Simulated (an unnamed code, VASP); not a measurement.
# What r²SCAN cost for CsRb2TlF6

The system is a crystal of composition CsRb2TlF6. A run at the r²SCAN-D3(BJ) level (10 atoms, 2×2×2 k mesh) finished in 2.8 min in VASP, with 1 MPI rank on an Intel Xeon Platinum 8488C (Sapphire Rapids).

Cell: 10 atoms, space group Fm-3m, edges of 7.044 Å, angles of 60°, 24.71 Å³ per atom. Single point with forces and stress, run with VASP 6.6.1. Settings: plane waves to 520 eV with PAW (Cs_sv, F, Rb_sv, Tl_d); a 2×2×2 k mesh; no spin polarisation. r²SCAN-D3(BJ) took 2.8 min with 1 MPI rank on an Intel Xeon Platinum 8488C (Sapphire Rapids). Result: gap 4.03 eV, pressure −2.0 GPa, largest force 0.300 eV/Å.

The time of r²SCAN-D3(BJ) includes a first step with PBE, which took 41 s.

Starting cell: 10 atoms, space group C2/m, edges of 6.918 Å, angles of 60°, 23.41 Å³ per atom. Relaxation of the atoms, run with the unnamed code. Settings: plane waves to 420 eV with PAW; a 4×4×4 k mesh; no spin polarisation; PBEsol. Result: gap 3.70 eV.

Each step of the r²SCAN-D3(BJ) run was launched with `mpirun -np 1 vasp_std > vasp.out`.

Each time is the wall time of a single run on a shared host, where other jobs can slow it. The unnamed code was a development build of December 2026. Gaps are read on the k mesh, which can miss the band edges. The results hold for the settings shown, and need not be converged.
